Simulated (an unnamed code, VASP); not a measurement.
# The cost of calculations on Li3GaAs2

The system is a crystal of composition Li3GaAs2. A relaxation of cell and atoms at the r²SCAN+rVV10 level (6 atoms, 8×8×8 k mesh) took 98 s in the unnamed code, on 2 threads of an AMD EPYC 7R13 (Zen 3).

Starting cell: 6 atoms, space group Immm, edges of 6.064 Å, angles of 138.5°, 132.8° and 64.6°, 17.81 Å³ per atom. Relaxation of cell and atoms, computed with the unnamed code. Settings: plane waves to 500 eV with PAW; an 8×8×8 k mesh; no spin polarisation. r²SCAN+rVV10 took 98 s on 2 threads of an AMD EPYC 7R13 (Zen 3). Result: relaxed volume 18.16 Å³/atom, no gap.

The cell is the same as at the start above. Single point with forces and stress, computed with VASP 6.6.1. Settings: plane waves to 750 eV with PAW (As, Ga_d, Li_sv); an 8×8×8 k mesh; no spin polarisation; PBEsol. Result: no gap, pressure 0.1 GPa, largest force 0.051 eV/Å.

The r²SCAN+rVV10 run was launched with `dft run input.yaml --threads 2 --pin off --max-ram 20275MiB --backend cpu --events-out ev --progress --plain --runs-dir out`.

Each time is the wall time of a single run on a host shared with other jobs, which makes it rough. The times of the unnamed code are those of a development build of December 2026. Results belong to these settings; their convergence is not shown here.
